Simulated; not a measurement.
# The cost of calculations on VGa26As27

The system is a supercell of composition VGa26As27 with a charge of +1 per cell. A run at the HSE06 level (54 atoms, 1×1×1 shifted k mesh) finished in 3.5 min, on one NVIDIA H100 GPU and 2 threads of an AMD EPYC 7R13 (Zen 3), building on an earlier run. Every run below took under five minutes.

Cell: 54 atoms, edges of 12.017 Å, angles of 60°, 22.72 Å³ per atom. Single points with forces, run with an electronic-structure code. Settings: spin-polarised; total moment held. Each one ran with one NVIDIA H100 GPU and 2 threads of an AMD EPYC 7R13 (Zen 3).

| Method | Basis | k mesh | Gap (eV) | Largest force (eV/Å) | Net moment (μB) | Wall time | Notes |
| --- | --- | --- | --- | --- | --- | --- | --- |
| PBE | PAW (an earlier set), 420 eV | 2×2×2 shifted | 0.01 | 0.006 | 1.00 | 48 s | started from an earlier run; also populations, field gradients and analysis of states |
| r²SCAN | PAW (an earlier set), 500 eV | 2×2×2 shifted | 0.01 | 0.322 | 1.00 | 33 s |  |
| HSE06 | PAW (an earlier set), 420 eV | 1×1×1 shifted | – | 0.692 | – | 3.5 min | started from an earlier run; also populations, field gradients and analysis of states |

No ratio to PBE is drawn for r²SCAN or HSE06, since the runs differ in settings. At one k point in this cell, the results of HSE06 may be off.

Each time is the wall time of a single run on a host shared with other jobs, which makes it rough. Other jobs may have used the GPU too. The program was a development build of December 2026, and later builds may differ in speed. With spin, its times can include a search for a lower state. Gaps lie between the cell's highest filled and lowest empty level on the k mesh. Some runs may not have reached the lowest state. The results hold for the settings shown, and need not be converged.
